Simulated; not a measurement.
# C3H2S: results and run times by method

C3H2S has 6 atoms, and is taken here as neutral and with spin multiplicity 1. A run at the CCSD(T)/def2-TZVPP level (163 basis functions) took 27 s, on 2 threads of an Arm Neoverse V2.

Neighbour distances: C–S 1.84 Å, C–C 1.40 Å, S–H 1.36 Å, C–H 1.08 Å. Single points, run with an electronic-structure code. Settings: def2-TZVPP (163 functions). Each one ran with 2 threads of an Arm Neoverse V2.
- PBE-D4: 1.6 s; energy −513.22352 hartree
- r²SCAN-D4: 3.6 s; energy −513.43584 hartree
- B3LYP-D4: 2.2 s; energy −513.55277 hartree
- PBE0-D4: 2.3 s; energy −513.25183 hartree, HOMO–LUMO gap 4.71 eV
- ωB97M-V: 7.5 s; energy −513.46466 hartree
- CCSD(T) (8 frozen orbitals): 27 s; energy −512.80046 hartree, correlation energy −0.69525 hartree

At the same numerical settings on the same kind of machine, r²SCAN-D4 took about 2.2 times as long as PBE-D4, ωB97M-V about 4.6 times and CCSD(T) about 16 times.

The CCSD(T) run was launched with `dft run in.yaml --threads 2 --pin off --events-out ev --progress --plain --max-ram 4352MiB`.

Times are wall-clock times, each measured once on a shared host, where other jobs can slow it. The program was a development build of December 2026, and later builds may differ in speed. Unless noted, its times include a search for a lower state from other starts. The results hold for the settings shown, and need not be converged.
